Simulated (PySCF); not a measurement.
# C6H7ClF2: results and run times by method

C6H7ClF2 (SMILES CCC=C(F)C(Cl)=CF) has 16 atoms, and is taken here as neutral and with spin multiplicity 1. An NMR calculation at the HSE06/IGLO-II level (253 basis functions) took 44 s in PySCF, on 1 thread of an Arm Neoverse V2.

Neighbour distances: C–Cl 1.73 Å, C–F 1.33 to 1.36 Å, C–C 1.33 to 1.53 Å, C–H 1.08 to 1.09 Å. NMR calculations, computed with PySCF 2.14.0 (with in-house routines). Settings: density fitting. Each run used 1 thread of an Arm Neoverse V2.

| Method | Basis | Mean C shielding (ppm) | Mean H shielding (ppm) | HOMO–LUMO gap (eV) | Wall time | Notes |
| --- | --- | --- | --- | --- | --- | --- |
| HCTH407 | pcSseg-1 (195 functions) | 86.1 | 28.57 | 3.86 | 33 s |  |
| HSE06 | IGLO-II (253 functions) | 88.2 | 28.93 | 5.00 | 44 s | continuum solvent, chloroform |
| PBE0 | pcSseg-1 (195 functions) | 86.5 | 28.62 | 5.78 | 32 s | also field gradients and fields on a grid |

No ratio to HCTH407/pcSseg-1 is drawn for HSE06/IGLO-II or PBE0/pcSseg-1, since the runs differ in settings.

Times are wall-clock times, each measured once on a shared host, where other jobs can slow it. Results belong to these settings; their convergence is not shown here.
